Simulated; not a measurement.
What PBE and CCSD(T) cost for B5Cl3

B5Cl3 has 8 atoms, and is taken here as neutral and with spin multiplicity 1. A run at the CCSD(T)/def2-SVP level (124 basis functions) needed 11 s, on 4 threads of an Arm Neoverse V1, building on an earlier run. Every run below took under a minute.

Neighbour distances: B–Cl 1.69 to 1.79 Å, B–B 1.52 to 2.05 Å. Single points, computed with an electronic-structure code. Settings: no search from other starts. Each one ran with 4 threads of an Arm Neoverse V1.

Method     Basis                      Energy (hartree)  Correlation energy (hartree)  HOMO–LUMO gap (eV)  Dipole (D)  Wall time  Notes
PBE-D4     def2-TZVP (266 functions)  −1504.19663       –                             1.38                1.21        4.2 s      started from an earlier run; also forces
r²SCAN-D4  def2-TZVP (266 functions)  −1504.77359       –                             1.65                –           7.0 s      started from an earlier run
HF         STO-3G (52 functions)      −1485.51426       –                             9.66                –           0.20 s
LC-ωPBE    def2-TZVP (266 functions)  −1504.40906       –                             7.55                –           4.7 s      started from an earlier run
PBE0-D4    def2-TZVP (266 functions)  −1504.31986       –                             3.13                –           7.5 s      started from an earlier run
ωB97X-V    def2-TZVP (266 functions)  −1504.69016       –                             7.24                –           13 s       started from an earlier run
MP2        def2-TZVP (266 functions)  −1502.99618       −1.03512                      –                   –           5.5 s      20 frozen orbitals; started from an earlier run
CCSD(T)    def2-SVP (124 functions)   −1502.25576       −0.89564                      –                   –           11 s       20 frozen orbitals; started from an earlier run

No ratio to PBE-D4/def2-TZVP is drawn for the higher levels, since the runs differ in settings.

The CCSD(T)/def2-SVP run was launched with:
    dft run in.yaml --threads 4 --pin off --events-out ev --progress --plain --max-ram 4787MiB

Each time is the wall time of a single run on a shared host, where other jobs can slow it. The program was a development build of December 2026, and later builds may differ in speed. The results hold for the settings shown, and need not be converged.
